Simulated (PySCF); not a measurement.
# How long does B3LYP take for C5H11ClSi?

C5H11ClSi (SMILES CC1C[SiH2]CC1Cl) has 18 atoms, and is taken here as neutral and with spin multiplicity 1. A run at the B3LYP/def2-TZVP level (295 basis functions) needed 64 s in PySCF, on 1 thread of an AMD EPYC. Every run below took under five minutes.

Neighbour distances include: C–Cl 1.80 Å, Si–C 1.90 Å, C–C 1.52 to 1.54 Å, Si–H 1.50 Å. NMR calculation with field gradients, computed with PySCF 2.14.0 (with in-house routines). Settings: pcSseg-1 (188 functions); density fitting; continuum solvent, chloroform. PBE0 took 62 s on 1 thread of an AMD EPYC. Result: mean C shielding 149.0 ppm, mean H shielding 29.32 ppm, HOMO–LUMO gap 8.54 eV.

The geometry is the same as above. Single point, computed with PySCF 2.14.0 (with in-house routines). Settings: def2-TZVP (295 functions); density fitting; continuum solvent, chloroform. B3LYP took 64 s on 1 thread of an AMD EPYC. Result: energy −946.99662 hartree, HOMO–LUMO gap 7.90 eV, dipole 2.25 D.

Each time is the wall time of a single run on a shared host, where other jobs can slow it. Results belong to these settings; their convergence is not shown here.
